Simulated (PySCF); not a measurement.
# What BLYP and mPW1PW91 cost for C4H11BO2Si

C4H11BO2Si (SMILES OB(O)C1CC[SiH2]C1) has 19 atoms, and is taken here as neutral and with spin multiplicity 1. An NMR calculation at the mPW1PW91/pcSseg-1 level (198 basis functions) finished in 29 s in PySCF, on 1 thread of an Arm Neoverse V1. Every run below took under a minute.

Neighbour distances include: Si–C 1.90 Å, B–O 1.36 Å, C–C 1.53 to 1.54 Å, B–C 1.60 Å. NMR calculation, run with PySCF 2.14.0 (with in-house routines). Settings: pcSseg-1 (198 functions); density fitting; continuum solvent, cyclohexane. mPW1PW91 took 29 s on 1 thread of an Arm Neoverse V1. Result: mean C shielding 163.0 ppm, mean H shielding 29.64 ppm, HOMO–LUMO gap 8.55 eV.

Another geometry was used too. Neighbour distances include: Si–C 1.93 Å, B–O 1.35 to 1.40 Å, C–C 1.55 to 1.56 Å, B–C 1.56 Å. Single point, computed with PySCF 2.14.0 (with in-house routines). Settings: pcseg-1 (171 functions); density fitting; continuum solvent, tetrahydrofuran. BLYP took 12 s on 1 thread of an Arm Neoverse V1. Result: energy −623.72272 hartree, HOMO–LUMO gap 6.53 eV, dipole 4.59 D.

Each time is the wall time of a single run on a shared host, where other jobs can slow it. Results belong to these settings; their convergence is not shown here.
